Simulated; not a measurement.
# The cost of calculations on C63Se

The system is a supercell of composition C63Se with a charge of +1 per cell. A run at the HSE06 level (64 atoms, 1×1×1 shifted k mesh) finished in 96 s, on 7 threads of an Arm Neoverse V2.

Starting cell: 64 atoms, edges of 7.108 Å, angles of 90°, 5.61 Å³ per atom. Relaxation of the atoms, computed with an electronic-structure code. Further output: populations. Settings: plane waves to 420 eV with PAW; a 1×1×1 shifted k mesh; spin-polarised; symmetry off. PBEsol took 40 s on 7 threads of an Arm Neoverse V2. Result: gap 0.51 eV, net moment 1.00 μB.

Cell: 64 atoms, edges of 7.108 Å, angles of 90°, 5.61 Å³ per atom. Its atoms' positions may differ from those above. Single point with forces, populations and analysis of states, run with an electronic-structure code. Settings: plane waves to 420 eV with PAW; a 1×1×1 shifted k mesh; spin-polarised; symmetry off. HSE06 took 96 s on 7 threads of an Arm Neoverse V2. Result: largest force 0.423 eV/Å.

At one k point in this cell, the results of HSE06 may be off.

The HSE06 run was launched with `dft run in.yaml --threads 7 --pin off --max-ram 13300MiB --runs-dir r --events-out ev --progress --plain`.

Each time is the wall time of a single run on a host shared with other jobs, which makes it rough. The times of the program are those of a development build of December 2026. With spin, its times can include a search for a lower state. Gaps lie between the cell's highest filled and lowest empty level on the k mesh. The 1×1×1 mesh is coarse, and a denser one would cost more. The results hold for the settings shown, and need not be converged.
